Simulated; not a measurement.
# How long does CCSD(T) take for CdNH3O?

CdNH3O has 6 atoms, and is taken here with a charge of +1 and with spin multiplicity 2. A run at the CCSD(T)/def2-QZVPP level (292 basis functions) needed 31 s, on one NVIDIA H100 GPU and 2 threads of an AMD EPYC 7R13 (Zen 3). Every run below took under a minute.

Neighbour distances: Cd–O 1.96 Å, Cd–N 2.00 Å, O–H 0.96 Å, N–H 1.01 Å. Single points, computed with an electronic-structure code. Settings: unrestricted; core potential.

| Method | Basis | Energy (hartree) | Correlation energy (hartree) | Wall time | Hardware | Notes |
| --- | --- | --- | --- | --- | --- | --- |
| PBE-D4 | def2-TZVPP (160 functions) | −299.13495 | – | 8.1 s | 2 threads, AMD EPYC 7R13 (Zen 3) |  |
| r²SCAN-D4 | def2-TZVPP (160 functions) | −299.26276 | – | 16 s | 2 threads, AMD EPYC 7R13 (Zen 3) |  |
| B3LYP-D4 | def2-TZVPP (160 functions) | −299.32767 | – | 17 s | 2 threads, AMD EPYC 7R13 (Zen 3) |  |
| PBE0-D4 | def2-TZVPP (160 functions) | −299.11493 | – | 8.0 s | 2 threads, AMD EPYC 7R13 (Zen 3) |  |
| ωB97M-V | def2-TZVPP (160 functions) | −299.15014 | – | 9.5 s | 2 threads, AMD EPYC 7R13 (Zen 3) |  |
| B2PLYP | def2-TZVPP (160 functions) | −299.09132 | – | 5.0 s | 2 threads, AMD EPYC 7R13 (Zen 3) | 2 frozen orbitals |
| CCSD(T) | def2-TZVPP (160 functions) | −298.83062 | −1.14651 | 4.0 s | 1 × NVIDIA H100 + 2 threads, AMD EPYC 7R13 (Zen 3) | 2 frozen orbitals |
| CCSD(T) | def2-QZVPP (292 functions) | −298.95597 | −1.26102 | 31 s | 1 × NVIDIA H100 + 2 threads, AMD EPYC 7R13 (Zen 3) | 2 frozen orbitals |

No ratio to PBE-D4/def2-TZVPP is drawn for the higher levels, because of different hardware or settings or searches for a lower state.

The CCSD(T)/def2-QZVPP run was launched with `dft run in.yaml --threads 2 --pin off --events-out ev --progress --plain --max-ram 22528MiB --backend cuda --devices 0, --max-vram 18GiB`.

Each time is the wall time of a single run on a shared host, where other jobs can slow it. Other jobs may have used the GPU too. The times of the program are those of a development build of December 2026. Unless noted, its times include a search for a lower state from other starts. The results hold for the settings shown, and need not be converged.
